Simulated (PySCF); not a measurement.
# How long does PBE0 take for C6H5NO3?

C6H5NO3 (SMILES O=COc1ccc[n+]([O-])c1) has 15 atoms, and is taken here as neutral and with spin multiplicity 1. A TDDFT calculation at the PBE0/def2-SVPD level (249 basis functions) finished in 95 s in PySCF, on 1 thread of an Intel Xeon Platinum 8259CL (Cascade Lake). Every run below took under five minutes.

Neighbour distances include: N–O 1.25 Å, C–O 1.19 to 1.38 Å, C–N 1.35 to 1.36 Å, C–C 1.37 to 1.39 Å. TDDFT calculations with polarisability, run with PySCF 2.14.0 (with in-house routines). Settings: density fitting. Each run used 1 thread of an Intel Xeon Platinum 8259CL (Cascade Lake).

| Method | Basis | Lowest singlet excitation (eV) | HOMO–LUMO gap (eV) | Wall time | Notes |
| --- | --- | --- | --- | --- | --- |
| LDA | pcseg-1 (165 functions) | 3.71 | 3.34 | 19 s | 3 singlets; Tamm–Dancoff; continuum solvent, chloroform |
| PBE0 | def2-SVPD (249 functions) | 4.24 | 5.16 | 95 s | 6 singlets and 2 triplets |

No ratio is drawn from the two times, since the runs differ in settings.

Each time is the wall time of a single run on a shared host, where other jobs can slow it. Results belong to these settings; their convergence is not shown here.
